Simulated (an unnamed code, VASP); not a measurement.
# Ta8HO20 at 3 levels of theory: results, times and hardware

The system is a supercell of composition Ta8HO20 with a charge of −1 per cell. A run at the HSE06 level (29 atoms, 1×1×1 shifted k mesh) needed 36 s in the unnamed code, on 8 threads of an Arm Neoverse V2, building on an earlier run.

Cell: 29 atoms, edges of 12.505, 6.727 and 13.272 Å, angles of 68.6°, 30.1° and 81.3°, 16.82 Å³ per atom. Single points with forces, run with the unnamed code. Settings: a 1×1×1 shifted k mesh; no spin polarisation.

| Method | Basis | Gap (eV) | Largest force (eV/Å) | Wall time | Hardware | Notes |
| --- | --- | --- | --- | --- | --- | --- |
| PBEsol | PAW (an earlier set), 550 eV | 2.50 | 0.021 | 4.6 s | 8 threads, Arm Neoverse V2 |  |
| r²SCAN | PAW (an earlier set), 500 eV | 2.96 | 0.128 | 6.2 s | 8 threads, Arm Neoverse V2 |  |
| HSE06 | PAW (an earlier set), 420 eV | 3.87 | 0.266 | 36 s | 8 threads, Arm Neoverse V2 | started from an earlier run; also populations and analysis of states |
| HSE06 | PAW (an earlier set), 420 eV | 3.87 | 0.266 | 8.6 s | 1 × NVIDIA H100 + 2 threads, AMD EPYC 7R13 (Zen 3) | started from an earlier run; also populations and analysis of states |

No ratio to PBEsol is drawn for r²SCAN, HSE06 (CPU) or HSE06 (GPU), since the runs differ in hardware or settings.

The cell is the same as above. Single points with forces, stress and fields on a grid, computed with VASP 6.6.1. Settings: no spin polarisation. Each one ran with 1 MPI rank on an Intel Xeon.

| Method | Basis | k mesh | Largest force (eV/Å) | Notes |
| --- | --- | --- | --- | --- |
| PBEsol | PAW (H, O, Ta_pv), 520 eV | 1×1×1 | 1.043 |  |
| r²SCAN | PAW (H, O, Ta_pv), 580 eV | 1×1×1 shifted | 0.261 | symmetry off |
| HSE06 | PAW (H, O, Ta_pv), 520 eV | 1×1×1 shifted | 0.151 | PRECFOCK = Fast; symmetry off |

The HSE06 (unnamed code, CPU) run was launched with `dft run input.yaml --threads 8 --pin off --max-ram 19783MiB --backend cpu --events-out ev --progress --plain --runs-dir out`.

Times are wall-clock times, each measured once on a host shared with other jobs, which makes it rough. Other jobs may have used the GPU too. The times of the unnamed code are those of a development build of December 2026. Gaps lie between the cell's highest filled and lowest empty level on the k mesh. The 1×1×1 mesh is coarse, and a denser one would cost more. Results belong to these settings; their convergence is not shown here.
